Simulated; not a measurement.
# How long does HSE06 take for W18S35?

The system is a supercell of composition W18S35 with a charge of −1 per cell. A run at the HSE06 level (53 atoms, 2×2×1 k mesh) finished in 14 min, on 8 threads of an Arm Neoverse V2.

Cell: 53 atoms, edges of 9.381, 9.381 and 12.165 Å, angles of 90°, 90° and 120°, 17.49 Å³ per atom. Single points with forces, run with an electronic-structure code. Settings: a 1×1×1 shifted k mesh; spin-polarised; total moment held. Each run used one NVIDIA H100 GPU and 2 threads of an AMD EPYC 7R13 (Zen 3).

| Method | Basis | Gap (eV) | Largest force (eV/Å) | Net moment (μB) | Wall time |
| --- | --- | --- | --- | --- | --- |
| LDA | PAW (an earlier set), 420 eV | 0.12 | 0.474 | 1.00 | 12 s |
| PBE | PAW (an earlier set), 550 eV | 0.20 | 0.016 | 1.00 | 8.7 s |
| r²SCAN | PAW (an earlier set), 500 eV | 0.39 | 0.311 | 1.00 | 18 s |

No ratio to PBE is drawn for r²SCAN, since the runs differ in settings.

Another structure of this composition: 53 atoms, edges of 9.540, 9.540 and 12.500 Å, angles of 90°, 90° and 120°, 18.59 Å³ per atom. Single point with forces, computed with an electronic-structure code. Settings: plane waves to 420 eV with PAW; a 2×2×1 k mesh; spin-polarised; total moment held. HSE06 took 14 min on 8 threads of an Arm Neoverse V2. Result: no gap, largest force 0.529 eV/Å, net moment 1.00 μB.

The forces show that the atoms are well away from equilibrium.

The HSE06 run was launched with `dft run input.yaml --threads 8 --pin off --max-ram 49152MiB --backend cpu --events-out ev --progress --plain --runs-dir out`.

Each time is the wall time of a single run on a shared host, where other jobs can slow it. Other jobs may have used the GPU too. The program was a development build of December 2026, and later builds may differ in speed. With spin, its times can include a search for a lower state. Gaps lie between the cell's highest filled and lowest empty level on the k mesh. The 1×1×1 and 2×2×1 meshes are coarse, and a denser one would cost more. The results hold for the settings shown, and need not be converged.
